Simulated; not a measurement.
# CH5GaMgSe at 2 levels of theory: results, times and hardware

CH5GaMgSe has 9 atoms, and is taken here as neutral and with spin multiplicity 1. A run at the r²SCAN-D4/def2-SVP level (121 basis functions) took 2.4 s, on 2 threads of an Arm Neoverse V2.

Neighbour distances: Ga–Se 2.39 Å, Mg–Se 2.43 Å, Mg–H 1.58 Å, C–H 1.08 to 1.09 Å. No bond of normal length joins CH4 and MgGaHSe, which come within 2.86 Å. Single points, computed with an electronic-structure code. Hardware for each run: 2 threads of an Arm Neoverse V2.

| Method | Basis | Energy (hartree) | Wall time | Notes |
| --- | --- | --- | --- | --- |
| r²SCAN-D4 | def2-SVP (121 functions) | −4566.95531 | 2.4 s | no search from other starts |
| HF | STO-3G (55 functions) | −4511.87985 | 3.3 s |  |

No ratio is drawn from the two times, since the runs differ in settings.

The r²SCAN-D4/def2-SVP run was launched with `dft run input.yaml --threads 2 --pin off --max-ram 4350MiB --events-out events.jsonl --progress --plain --runs-dir runs`.

Times are wall-clock times, each measured once on a host shared with other jobs, which makes it rough. The program was a development build of December 2026, and later builds may differ in speed. Unless noted, its times include a search for a lower state from other starts. The results hold for the settings shown, and need not be converged.
